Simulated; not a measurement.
# Timings for Ga2N2H6Cl2: HF and r²SCAN

Ga2N2H6Cl2 has 12 atoms, and is taken here as neutral and with spin multiplicity 1. A run at the r²SCAN-D4/def2-SVP level (158 basis functions) needed 6.3 s, on 2 threads of an Arm Neoverse V1. Every run below took under ten seconds.

Neighbour distances include: Ga–Ga 2.90 Å, Ga–Cl 2.07 to 2.42 Å, Ga–N 1.82 to 2.18 Å, Ga–H 1.53 to 1.55 Å. Single points, run with an electronic-structure code. Hardware for each run: 2 threads of an Arm Neoverse V1.

| Method | Basis | Energy (hartree) | HOMO–LUMO gap (eV) | Wall time | Notes |
| --- | --- | --- | --- | --- | --- |
| r²SCAN-D4 | def2-SVP (158 functions) | −4882.40241 | 5.08 | 6.3 s | no search from other starts |
| HF | STO-3G (70 functions) | −4822.11869 | – | 0.97 s |  |

No cost ratio is given, since the runs differ in settings.

The r²SCAN-D4/def2-SVP run was launched with `dft run input.yaml --threads 2 --pin off --max-ram 6090MiB --events-out events.jsonl --progress --plain --runs-dir runs`.

Times are wall-clock times, each measured once on a shared host, where other jobs can slow it. The times of the program are those of a development build of December 2026. Unless noted, its times include a search for a lower state from other starts. Results belong to these settings; their convergence is not shown here.
